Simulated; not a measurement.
# C4H9Br at 11 levels of theory: results, times and hardware

C4H9Br (SMILES CCC(C)Br) has 14 atoms, and is taken here as neutral and with spin multiplicity 1. A run at the CCSD(T)/def2-TZVPP level (298 basis functions) needed 15 s, on one NVIDIA H100 GPU and 2 threads of an AMD EPYC 7R13 (Zen 3). Every run below took under a minute.

Neighbour distances: C–Br 1.97 Å, C–C 1.51 to 1.52 Å, C–H 1.09 to 1.10 Å. Single points, computed with an electronic-structure code. Each run used one NVIDIA H100 GPU and 2 threads of an AMD EPYC 7R13 (Zen 3).

| Method | Basis | Energy (hartree) | Correlation energy (hartree) | HOMO–LUMO gap (eV) | Dipole (D) | Wall time | Notes |
| --- | --- | --- | --- | --- | --- | --- | --- |
| LDA | def2-TZVPP (298 functions) | −2727.00254 | – | 5.52 | – | 4.3 s |  |
| revPBE-D4 | def2-TZVPP (298 functions) | −2731.83108 | – | 5.63 | – | 4.1 s |  |
| B97M-V | def2-TZVPP (298 functions) | −2731.61406 | – | 6.33 | – | 7.0 s |  |
| r²SCAN-D4 | def2-TZVPP (298 functions) | −2731.95690 | – | 6.15 | 2.32 | 5.5 s | also forces |
| HSE06-D4 | def2-TZVPP (298 functions) | −2731.57829 | – | 7.13 | – | 6.5 s |  |
| PBE0-D4 | def2-TZVPP (298 functions) | −2731.58478 | – | 7.92 | – | 4.4 s |  |
| r²SCANh-D4 | def2-TZVPP (298 functions) | −2731.95189 | – | 7.00 | – | 6.5 s |  |
| PBE-QIDH | def2-TZVPP (298 functions) | −2731.24906 | – | – | – | 7.0 s | 13 frozen orbitals |
| MP2 | def2-QZVPP (587 functions) | −2730.60155 | −1.34855 | – | – | 9.5 s | 13 frozen orbitals |
| RPA@PBE | def2-TZVPP (298 functions) | −2730.75014 | −1.60668 | – | – | 3.2 s | 13 frozen orbitals |
| CCSD(T) | def2-TZVPP (298 functions) | −2730.27081 | −1.07450 | – | – | 15 s | 13 frozen orbitals |

No ratio to LDA/def2-TZVPP is drawn for the higher levels, because of different settings or a GPU on a shared host.

The CCSD(T)/def2-TZVPP run was launched with `dft run in.yaml --threads 2 --pin off --events-out ev --progress --plain --max-ram 22528MiB --backend cuda --devices 0, --max-vram 18GiB`.

Each time is the wall time of a single run on a host shared with other jobs, which makes it rough. Other jobs may have used the GPU too. The times of the program are those of a development build of December 2026. Unless noted, its times include a search for a lower state from other starts. The results hold for the settings shown, and need not be converged.
